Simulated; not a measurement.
# K2Sn: results and run times by method

The system is a crystal of composition K2Sn. A run at the r²SCAN level (3 atoms, 8×8×8 k mesh) needed 14 s, on 1 thread of an Intel Xeon Platinum 8488C (Sapphire Rapids). Every run below took under a minute.

Cell: 3 atoms, space group Fm-3m, edges of 6.114 Å, angles of 60°, 53.86 Å³ per atom. Single points with forces and stress, computed with an electronic-structure code. Settings: an 8×8×8 k mesh; no spin polarisation. Each one ran with 1 thread of an Intel Xeon Platinum 8488C (Sapphire Rapids).
- PBE (plane waves to 420 eV with PAW): 4.5 s; no gap, pressure −0.1 GPa
- r²SCAN (plane waves to 500 eV with PAW): 14 s; no gap, pressure −0.3 GPa

No cost ratio is given, since the runs differ in settings.

The r²SCAN run was launched with `dft run input.yaml --threads 1 --pin off --max-ram 2560MiB --backend cpu --events-out ev --progress --plain --runs-dir out`.

Each time is the wall time of a single run on a host shared with other jobs, which makes it rough. The program was a development build of December 2026, and later builds may differ in speed. Results belong to these settings; their convergence is not shown here.
